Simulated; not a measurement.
# PNH4O2: results and run times by method

PNH4O2 (SMILES NO[PH2+][O-]) has 8 atoms, and is taken here as neutral and with spin multiplicity 1. A run at the r²SCAN-D4/def2-SVP level (80 basis functions) finished in 1.3 s, on 2 threads of an Arm Neoverse V1. Every run below took under ten seconds.

Neighbour distances: P–O 1.45 to 1.61 Å, N–O 1.44 Å, P–H 1.39 Å, N–H 1.02 Å. Single points, computed with an electronic-structure code. Each one ran with 2 threads of an Arm Neoverse V1.

| Method | Basis | Energy (hartree) | Wall time | Notes |
| --- | --- | --- | --- | --- |
| r²SCAN-D4 | def2-SVP (80 functions) | −548.50727 | 1.3 s | no search from other starts |
| HF | STO-3G (28 functions) | −540.47201 | 0.10 s |  |

No ratio is drawn from the two times, since the runs differ in settings.

The r²SCAN-D4/def2-SVP run was launched with `dft run input.yaml --threads 2 --pin off --max-ram 4350MiB --events-out events.jsonl --progress --plain --runs-dir runs`.

Each time is the wall time of a single run on a shared host, where other jobs can slow it. The program was a development build of December 2026, and later builds may differ in speed. Unless noted, its times include a search for a lower state from other starts. Results belong to these settings; their convergence is not shown here.
